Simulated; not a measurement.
The cost of calculations on CH4BrSi

CH4BrSi has 7 atoms, and is taken here with a charge of +1 and with spin multiplicity 1. A run at the r²SCAN-D4/def2-SVP level (84 basis functions) finished in 5.7 s, on 1 thread of an AMD EPYC (Zen 3). Every run below took under ten seconds.

Neighbour distances: Si–C 1.87 Å, Br–H 1.39 Å, C–H 1.09 to 1.10 Å. No bond of normal length joins CH3Si and HBr, which come within 3.06 Å. Single points, run with an electronic-structure code. Each one ran with 1 thread of an AMD EPYC (Zen 3).

Method     Basis                    Energy (hartree)  Wall time  Notes
r²SCAN-D4  def2-SVP (84 functions)  −2903.31315       5.7 s      no search from other starts
HF         STO-3G (36 functions)    −2869.76921       1.1 s

No cost ratio is given, since the runs differ in settings.

The r²SCAN-D4/def2-SVP run was launched with:
    dft run input.yaml --threads 1 --pin off --max-ram 2610MiB --events-out events.jsonl --progress --plain --runs-dir runs

Times are wall-clock times, each measured once on a host shared with other jobs, which makes it rough. The times of the program are those of a development build of December 2026. Unless noted, its times include a search for a lower state from other starts. Results belong to these settings; their convergence is not shown here.
